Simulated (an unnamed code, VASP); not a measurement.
# FeS2 at 6 levels of theory: results, times and hardware

The system is a crystal of composition FeS2. A run at the HSE06 level (6 atoms, 4×4×4 k mesh) finished in 83 s in the unnamed code, on 4 threads of an Arm Neoverse V2.

Cell: 6 atoms, space group Pnnm, edges of 4.431, 5.401 and 3.379 Å, angles of 90°, 13.48 Å³ per atom. Single points with forces, stress and bands on a path, computed with the unnamed code. Settings: no spin polarisation. Hardware for each run: 4 threads of an Arm Neoverse V2.

| Method | Basis | k mesh | Gap (eV) | Pressure (GPa) | Largest force (eV/Å) | Wall time |
| --- | --- | --- | --- | --- | --- | --- |
| PBE | PAW, 420 eV | 6×6×8 | 0.91 | 0.8 | 0.334 | 5.6 s |
| r²SCAN | PAW, 500 eV | 6×6×8 | 1.44 | 0.0 | 0.001 | 11 s |
| HF | PAW, 420 eV | 4×4×4 | 9.80 | 36.2 | 3.967 | 94 s |
| HSE06 | PAW, 420 eV | 4×4×4 | 2.39 | −0.5 | 0.845 | 83 s |
| PBE0 | PAW, 420 eV | 4×4×4 | 3.11 | −0.4 | 0.894 | 82 s |

With matching settings and hardware, PBE0 took about 0.87 times as long as HF. A ratio under one can come from fewer iterations or a quieter host.

The cell is the same as above. Single points with forces and stress, computed with VASP 6.6.1. Settings: no spin polarisation.

| Method | Basis | k mesh | Gap (eV) | Pressure (GPa) | Largest force (eV/Å) | Hardware | Notes |
| --- | --- | --- | --- | --- | --- | --- | --- |
| PBE | PAW (Fe, S), 600 eV | 4×4×6 | 0.92 | 0.9 | 0.250 | 1 MPI rank, Intel Xeon Platinum 8259CL (Cascade Lake) | also fields on a grid |
| r²SCAN | PAW (Fe, S), 660 eV | 6×4×8 | 1.41 | 0.0 | 0.070 | 1 MPI rank, Intel Xeon Platinum 8259CL (Cascade Lake) |  |
| HF | PAW (Fe, S), 520 eV | 4×4×4 | 9.85 | 36.0 | 4.175 | 4 MPI ranks, Intel Xeon Platinum 8259CL (Cascade Lake) |  |
| PBE0 | PAW (Fe, S), 520 eV | 4×4×4 | 3.15 | −0.4 | 1.015 | 4 MPI ranks, AMD EPYC 7R13 (Zen 3) | also fields on a grid |

Starting cell: 6 atoms, space group Pnnm, edges of 4.439, 5.410 and 3.390 Å, angles of 90°, 13.57 Å³ per atom. Relaxations of cell and atoms, run with the unnamed code. Further output: fields on a grid. Settings: a 6×4×8 k mesh; no spin polarisation. Hardware for each run: 4 threads of an Arm Neoverse V2.

| Method | Basis | Relaxed volume (Å³/atom) | Gap (eV) | Wall time |
| --- | --- | --- | --- | --- |
| PBEsol | PAW, 420 eV | 12.98 | 0.95 | 13 s |
| r²SCAN | PAW, 500 eV | 13.48 | 1.44 | 34 s |

No cost ratio is given, since the runs differ in settings.

The HSE06 run was launched with `dft run input.yaml --threads 4 --pin off --max-ram 7372MiB --backend cpu --events-out ev --progress --plain --runs-dir out`.

Times are wall-clock times, each measured once on a host shared with other jobs, which makes it rough. The times of the unnamed code are those of a development build of December 2026. Gaps are read on the k mesh, which can miss the band edges. Results belong to these settings; their convergence is not shown here.
